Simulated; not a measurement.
Timings for BeGaH3: PBE, CCSDT(Q) and more

BeGaH3 has 5 atoms, and is taken here with a charge of +1 and with spin multiplicity 2. A run at the CCSDT(Q)/cc-pVDZ level (56 basis functions) took 2.0 min, on 1 thread of an AMD EPYC. Every run below took under five minutes.

Neighbour distances: Be–Ga 2.27 Å, Ga–H 1.58 Å, Be–H 1.34 Å. Single points, computed with an electronic-structure code.

Method          Basis                       Energy (hartree)  Correlation energy (hartree)  Wall time  Hardware                                            Notes
PBE             cc-pVDZ (56 functions)      −1940.63321       –                             23 s       1 thread, AMD EPYC                                  unrestricted
r²SCAN          cc-pVDZ (56 functions)      −1940.94060       –                             48 s       1 thread, AMD EPYC                                  unrestricted; also forces
HF              cc-pVDZ (56 functions)      −1939.23334       –                             9.6 s      1 thread, AMD EPYC                                  unrestricted
B3LYP           cc-pVDZ (56 functions)      −1941.02980       –                             18 s       1 thread, AMD EPYC                                  unrestricted
r²SCAN0         cc-pVDZ (56 functions)      −1940.91465       –                             30 s       1 thread, AMD EPYC                                  unrestricted
r²SCANh         cc-pVDZ (56 functions)      −1940.92989       –                             24 s       1 thread, AMD EPYC                                  unrestricted
B2PLYP          cc-pVDZ (56 functions)      −1940.52197       –                             23 s       1 thread, AMD EPYC                                  15 frozen orbitals; unrestricted
RPA@PBE         cc-pVDZ (56 functions)      −1939.42889       −0.22905                      34 s       1 thread, AMD EPYC                                  15 frozen orbitals; unrestricted
SC-NEVPT2(7,7)  6-31G (44 functions)        −1954.22140       –                             25 s       1 thread, AMD EPYC                                  frozen core; restricted open-shell; no search from other starts; scalar-relativistic; also forces
CCSD(T)         cc-pVDZ (56 functions)      −1939.35007       −0.11673                      34 s       1 thread, AMD EPYC                                  15 frozen orbitals; unrestricted; also forces
CCSD(T)         def2-TZVPP (109 functions)  −1939.39912       −0.13290                      6.0 s      1 × NVIDIA H100 + 2 threads, AMD EPYC 7R13 (Zen 3)  15 frozen orbitals; restricted open-shell
CCSDT(Q)        cc-pVDZ (56 functions)      −1939.35091       −0.11757                      2.0 min    1 thread, AMD EPYC                                  15 frozen orbitals; unrestricted

No ratio to PBE/cc-pVDZ is drawn for the higher levels, because of different hardware or settings or searches for a lower state. CCSDT(Q)/cc-pVDZ lies 0.84 millihartree below CCSD(T)/cc-pVDZ. A busy host probably lengthened several of these runs.

The CCSDT(Q)/cc-pVDZ run was launched with:
    dft run in.yaml --threads 1 --pin off --events-out ev --progress --plain --max-ram 2393MiB

Each time is the wall time of a single run on a host shared with other jobs, which makes it rough. Other jobs may have used the GPU too. The times of the program are those of a development build of December 2026. Unless noted, its times include a search for a lower state from other starts. Results belong to these settings; their convergence is not shown here.
